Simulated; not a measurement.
# Zn12S11: results and run times by method

The system is a supercell of composition Zn12S11. A run at the HSE06 level (23 atoms, 1×1×1 shifted k mesh) finished in 7.1 s, on one NVIDIA H100 GPU and 4 threads of an AMD EPYC 7R13 (Zen 3). Every run below took under a minute.

Cell: 23 atoms, edges of 7.575, 7.575 and 11.362 Å, angles of 60°, 20.04 Å³ per atom. Single points with forces, populations and analysis of states, computed with an electronic-structure code. Settings: a 1×1×1 shifted k mesh; no spin polarisation; symmetry off.

| Method | Basis | Gap (eV) | Largest force (eV/Å) | Wall time | Hardware |
| --- | --- | --- | --- | --- | --- |
| r²SCAN | PAW, 500 eV | 3.33 | 0.125 | 17 s | 4 threads, AMD EPYC 7R13 (Zen 3) |
| HSE06 | PAW, 420 eV | – | 0.111 | 7.1 s | 1 × NVIDIA H100 + 4 threads, AMD EPYC 7R13 (Zen 3) |

No cost ratio is given, since the runs differ in hardware and settings. At one k point in this cell, the results of HSE06 may be off.

The HSE06 run was launched with `dft run in.yaml --threads 4 --pin off --max-ram 42750MiB --runs-dir r --events-out ev --progress --plain --backend cuda --devices 0, --max-vram 37GiB`.

Each time is the wall time of a single run on a host shared with other jobs, which makes it rough. Other jobs may have used the GPU too. The program was a development build of December 2026, and later builds may differ in speed. Gaps lie between the cell's highest filled and lowest empty level on the k mesh. The 1×1×1 mesh is coarse, and a denser one would cost more. The results hold for the settings shown, and need not be converged.
